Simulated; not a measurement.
# Timings for GeSi2H5: r²SCAN, CCSD(T) and more

GeSi2H5 (SMILES [SiH2]1[SiH2][GeH]1) has 8 atoms, and is taken here as neutral and with spin multiplicity 2. A run at the CCSD(T)/def2-SVP level (93 basis functions) needed 12 s, on 2 threads of an Intel Xeon Platinum 8259CL (Cascade Lake).

Neighbour distances: Ge–Si 2.38 Å, Si–Si 2.41 Å, Ge–H 1.57 Å, Si–H 1.49 Å. Single points, computed with an electronic-structure code. Settings: unrestricted. Each run used 2 threads of an Intel Xeon Platinum 8259CL (Cascade Lake).

| Method | Basis | Energy (hartree) | Correlation energy (hartree) | Dipole (D) | Wall time | Notes |
| --- | --- | --- | --- | --- | --- | --- |
| PBE0 | def2-TZVPD (185 functions) | −2658.44251 | – | 0.45 | 9.9 s | also forces |
| MP2 | def2-TZVPP (202 functions) | −2656.57742 | −0.48330 | – | 11 s | 19 frozen orbitals |
| CCSD(T) | def2-SVP (93 functions) | −2656.09540 | −0.47033 | – | 12 s | 19 frozen orbitals |

No ratio to PBE0/def2-TZVPD is drawn for MP2/def2-TZVPP or CCSD(T)/def2-SVP, since the runs differ in settings.

Another geometry was used too. Neighbour distances: Ge–Si 2.38 Å, Si–Si 2.50 Å, Ge–H 1.61 Å, Si–H 1.47 Å. Single point, run with an electronic-structure code. Settings: def2-SVP (93 functions); unrestricted; no search from other starts. r²SCAN-D4 took 2.8 s on 2 threads of an Intel Xeon Platinum 8259CL (Cascade Lake). Result: energy −2658.42148 hartree.

The CCSD(T)/def2-SVP run was launched with `dft run input.yaml --threads 2 --pin off --max-ram 4350MiB --events-out events.jsonl --progress --plain --runs-dir runs`.

Times are wall-clock times, each measured once on a shared host, where other jobs can slow it. The program was a development build of December 2026, and later builds may differ in speed. Unless noted, its times include a search for a lower state from other starts. The results hold for the settings shown, and need not be converged.
